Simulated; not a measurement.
# The cost of calculations on ZnGeSiH3

ZnGeSiH3 (SMILES [SiH+]1[ZnH-][GeH]1) has 6 atoms, and is taken here as neutral and with spin multiplicity 2. A run at the r²SCAN-D4/def2-SVP level (96 basis functions) took 6.3 s, on 2 threads of an AMD EPYC 7R43 (Zen 3).

Neighbour distances include: Zn–Ge 2.49 Å, Ge–Si 2.32 Å, Zn–Si 2.55 Å, Ge–H 1.63 Å. Single points, computed with an electronic-structure code. Settings: unrestricted. Each one ran with 2 threads of an AMD EPYC 7R43 (Zen 3).
- r²SCAN-D4 (def2-SVP, 96 functions; no search from other starts): 6.3 s; energy −4146.95711 hartree
- HF (STO-3G, 48 functions): 48 s; energy −4096.46608 hartree

No ratio is drawn from the two times, since the runs differ in settings. ⟨S²⟩ of the unrestricted determinant reaches 2.79, against 0.75 for a pure spin state.

The r²SCAN-D4/def2-SVP run was launched with `dft run input.yaml --threads 2 --pin off --max-ram 4350MiB --events-out events.jsonl --progress --plain --runs-dir runs`.

Times are wall-clock times, each measured once on a shared host, where other jobs can slow it. The times of the program are those of a development build of December 2026. Unless noted, its times include a search for a lower state from other starts. The results hold for the settings shown, and need not be converged.
